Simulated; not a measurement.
# C2H16N4OSiTi at 8 levels of theory: results, times and hardware

C2H16N4OSiTi has 25 atoms, and is taken here as neutral and with spin multiplicity 1. A run at the CCSD(T)/def2-TZVPP level finished in 4.5 min, on one NVIDIA H100 GPU and 4 threads of an AMD EPYC 7R13 (Zen 3). Every run below took under five minutes.

Neighbour distances include: Ti–N 1.86 to 1.93 Å, Ti–C 2.92 Å, Si–O 1.66 Å, C–N 1.44 to 1.45 Å. No bond of normal length joins C2H12N4Ti and SiH4O, which come within 1.79 Å. The geometry comes from a search for a transition state. Single points, run with an electronic-structure code. Settings: def2-TZVPP. Each run used one NVIDIA H100 GPU and 4 threads of an AMD EPYC 7R13 (Zen 3).

| Method | Energy (hartree) | Dipole (D) | Wall time | Notes |
| --- | --- | --- | --- | --- |
| PBE-D4 | −1518.56286 | 2.74 | 2.4 s | also forces |
| r²SCAN-D4 | −1519.11766 | 2.78 | 2.6 s | also forces |
| B3LYP-D4 | −1519.46218 | 2.73 | 2.6 s | also forces |
| PBE0-D4 | −1518.61618 | 2.75 | 2.4 s | also forces |
| ωB97M-V | −1519.10594 | 2.74 | 4.2 s | also forces |
| B2PLYP | −1518.77966 | – | 4.1 s |  |
| MP2 | −1517.40943 | – | 2.7 s |  |
| CCSD(T) | −1517.57001 | – | 4.5 min |  |

No ratio to PBE-D4 is drawn for the higher levels, because of different settings or a GPU on a shared host.

Each time is the wall time of a single run on a shared host, where other jobs can slow it. Other jobs may have used the GPU too. The times of the program are those of a development build of December 2026. Unless noted, its times include a search for a lower state from other starts. Results belong to these settings; their convergence is not shown here.
